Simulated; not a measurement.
What PBE and CCSD(T) cost for C4H11O3P

C4H11O3P has 19 atoms, and is taken here as neutral and with spin multiplicity 1. A run at the CCSD(T)/def2-TZVPP level took 14 s, on one NVIDIA H100 GPU and 4 threads of an AMD EPYC 7R13 (Zen 3).

Neighbour distances include: P–O 1.62 to 1.67 Å, C–O 1.45 Å, C–C 1.52 Å, O–H 0.96 Å. Single points, computed with an electronic-structure code. Settings: def2-TZVPP.

Method     Energy (hartree)  Dipole (D)  Wall time  Hardware                                              Notes
LDA        −721.97529        1.08        3.4 s      8 threads, Intel Xeon Platinum 8259CL (Cascade Lake)  also forces
PBE-D4     −725.72620        1.06        4.2 s      8 threads, Intel Xeon Platinum 8259CL (Cascade Lake)  also forces
B97M-V     −726.17768        1.08        12 s       8 threads, Intel Xeon Platinum 8259CL (Cascade Lake)  also forces
r²SCAN-D4  −726.10060        1.08        6.4 s      8 threads, Intel Xeon Platinum 8259CL (Cascade Lake)  also forces
B3LYP-D4   −726.38033        1.04        8.8 s      8 threads, Intel Xeon Platinum 8259CL (Cascade Lake)  also forces
PBE0-D4    −725.77729        1.06        9.9 s      8 threads, Intel Xeon Platinum 8259CL (Cascade Lake)  also forces
ωB97M-V    −726.16135        1.05        17 s       8 threads, Intel Xeon Platinum 8259CL (Cascade Lake)  also forces
PBE-QIDH   −725.63046        –           13 s       8 threads, Intel Xeon Platinum 8259CL (Cascade Lake)
MP2        −725.02540        –           10 s       8 threads, Intel Xeon Platinum 8259CL (Cascade Lake)
CCSD(T)    −725.14436        –           14 s       1 × NVIDIA H100 + 4 threads, AMD EPYC 7R13 (Zen 3)

On like hardware and at like settings, r²SCAN-D4 took about 1.5 times as long as PBE-D4, and ωB97M-V about 4.1 times. No ratio to PBE-D4 is drawn for PBE-QIDH, MP2 or CCSD(T), since the runs differ in hardware or settings.

The MP2 run was launched with:
    dft run input.yaml --threads 8 --pin off --max-ram 18432MiB --backend cpu --events-out ev --progress --plain --runs-dir out

Each time is the wall time of a single run on a host shared with other jobs, which makes it rough. Other jobs may have used the GPU too. The program was a development build of December 2026, and later builds may differ in speed. Unless noted, its times include a search for a lower state from other starts. The results hold for the settings shown, and need not be converged.
